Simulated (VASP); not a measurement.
# Timings for Co: PBE and r²SCAN

The system is a crystal of composition Co. A relaxation of cell and atoms at the r²SCAN level (2 atoms, 6×6×6 k mesh) needed 45 min in VASP, with 1 MPI rank on an Intel Xeon Platinum 8259CL (Cascade Lake).

Starting cell: 2 atoms, space group R-3m, edges of 3.326 Å, angles of 54.5°, 11.33 Å³ per atom. Relaxation of cell and atoms, computed with VASP 6.6.1. Further output: populations. Settings: plane waves to 600 eV with PAW (Co); a 6×6×6 k mesh; spin-polarised. r²SCAN took 45 min with 1 MPI rank on an Intel Xeon Platinum 8259CL (Cascade Lake). Result: relaxed volume 10.62 Å³/atom, no gap, net moment 3.42 μB.

The time of r²SCAN includes a first step with PBE, which took 30 s.

Starting cell: 2 atoms, space group R-3m, edges of 4.449 Å, angles of 31.6°, 10.73 Å³ per atom. Relaxation of cell and atoms, computed with VASP 6.6.1. Settings: plane waves to 600 eV with PAW (Co); a 27×27×27 k mesh; no spin polarisation. PBE took 1.7 h with 1 MPI rank on a virtual AMD Turin. Result: relaxed volume 10.68 Å³/atom, no gap.

A busy host probably lengthened the run of PBE.

Each step of the r²SCAN run was launched with `mpirun -np 1 vasp_std > vasp.out`.

Times are wall-clock times, each measured once on a shared host, where other jobs can slow it. The results hold for the settings shown, and need not be converged.
